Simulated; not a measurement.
# Timings for CGeN: PBE, B2PLYP and more

CGeN has 3 atoms, and is taken here as neutral and with spin multiplicity 6, which need not be its ground state. A run at the B2PLYP/def2-QZVPP level (203 basis functions) needed 11 s, on one NVIDIA H100 GPU and 2 threads of an AMD EPYC 7R13 (Zen 3). Every run below took under five minutes.

Neighbour distances: Ge–N 1.68 Å, Ge–C 1.81 Å. Single points, run with an electronic-structure code. Settings: unrestricted.

| Method | Basis | Energy (hartree) | Correlation energy (hartree) | Wall time | Hardware | Notes |
| --- | --- | --- | --- | --- | --- | --- |
| BLYP | def2-QZVPP (203 functions) | −2169.55262 | – | 13 s | 1 × NVIDIA H100 + 2 threads, AMD EPYC 7R13 (Zen 3) |  |
| PBE | def2-QZVPP (203 functions) | −2169.08221 | – | 13 s | 1 × NVIDIA H100 + 2 threads, AMD EPYC 7R13 (Zen 3) |  |
| B97M-V | def2-QZVPP (203 functions) | −2169.10239 | – | 18 s | 1 × NVIDIA H100 + 2 threads, AMD EPYC 7R13 (Zen 3) |  |
| r²SCAN | def2-QZVPP (203 functions) | −2169.44729 | – | 14 s | 1 × NVIDIA H100 + 2 threads, AMD EPYC 7R13 (Zen 3) |  |
| HF | def2-QZVPP (203 functions) | −2167.40437 | – | 65 s | 1 thread, Intel Xeon 6975P-C (Granite Rapids) |  |
| B3LYP | def2-QZVPP (203 functions) | −2169.54240 | – | 6.5 s | 1 × NVIDIA H100 + 2 threads, AMD EPYC 7R13 (Zen 3) |  |
| PBE0 | def2-QZVPP (203 functions) | −2169.12338 | – | 8.5 s | 1 × NVIDIA H100 + 2 threads, AMD EPYC 7R13 (Zen 3) |  |
| ωB97M-V | def2-QZVPP (203 functions) | −2169.34549 | – | 10 s | 1 × NVIDIA H100 + 2 threads, AMD EPYC 7R13 (Zen 3) |  |
| B2PLYP | def2-QZVPP (203 functions) | −2169.01294 | – | 11 s | 1 × NVIDIA H100 + 2 threads, AMD EPYC 7R13 (Zen 3) | 16 frozen orbitals |
| RPA@PBE | cc-pVDZ (55 functions) | −2167.72912 | −0.50247 | 27 s | 1 thread, Arm Neoverse N1 | 16 frozen orbitals |

No ratio to PBE/def2-QZVPP is drawn for the higher levels, because of different hardware or settings or searches for a lower state. ⟨S²⟩ of the unrestricted determinant reaches 9.17, against 8.75 for a pure spin state.

The B2PLYP/def2-QZVPP run was launched with `dft run in.yaml --threads 2 --pin off --events-out ev --progress --plain --max-ram 24576MiB --backend cuda --devices 0, --max-vram 18GiB`.

Each time is the wall time of a single run on a host shared with other jobs, which makes it rough. Other jobs may have used the GPU too. The times of the program are those of a development build of December 2026. Unless noted, its times include a search for a lower state from other starts. Results belong to these settings; their convergence is not shown here.
